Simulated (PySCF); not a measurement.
# The cost of calculations on C6H8NO

C6H8NO (SMILES C=CC[n+]1ccoc1) has 16 atoms, and is taken here with a charge of +1 and with spin multiplicity 1. An NMR calculation at the PBE0/pcSseg-1 level (176 basis functions) finished in 23 s in PySCF, on 1 thread of an Intel Xeon Platinum 8488C (Sapphire Rapids). Every run below took under a minute.

Neighbour distances: C–O 1.30 to 1.34 Å, C–N 1.32 to 1.45 Å, C–C 1.32 to 1.51 Å, C–H 1.07 to 1.09 Å. NMR calculations with field gradients, run with PySCF 2.14.0 (with in-house routines). Settings: density fitting. Hardware for each run: 1 thread of an Intel Xeon Platinum 8488C (Sapphire Rapids).
- OPBE (pcSseg-1, 176 functions; also a triplet excitation): 36 s; mean C shielding 65.8 ppm, mean H shielding 24.89 ppm, HOMO–LUMO gap 3.88 eV
- PW91 (6-31G, 88 functions; continuum solvent, methanol; also a triplet excitation): 11 s; mean C shielding 79.2 ppm, mean H shielding 25.99 ppm, HOMO–LUMO gap 4.22 eV
- PBE0 (pcSseg-1, 176 functions): 23 s; mean C shielding 58.0 ppm, mean H shielding 24.91 ppm, HOMO–LUMO gap 5.94 eV

No ratio to OPBE/pcSseg-1 is drawn for PBE0/pcSseg-1, since the runs differ in settings.

Times are wall-clock times, each measured once on a host shared with other jobs, which makes it rough. Results belong to these settings; their convergence is not shown here.
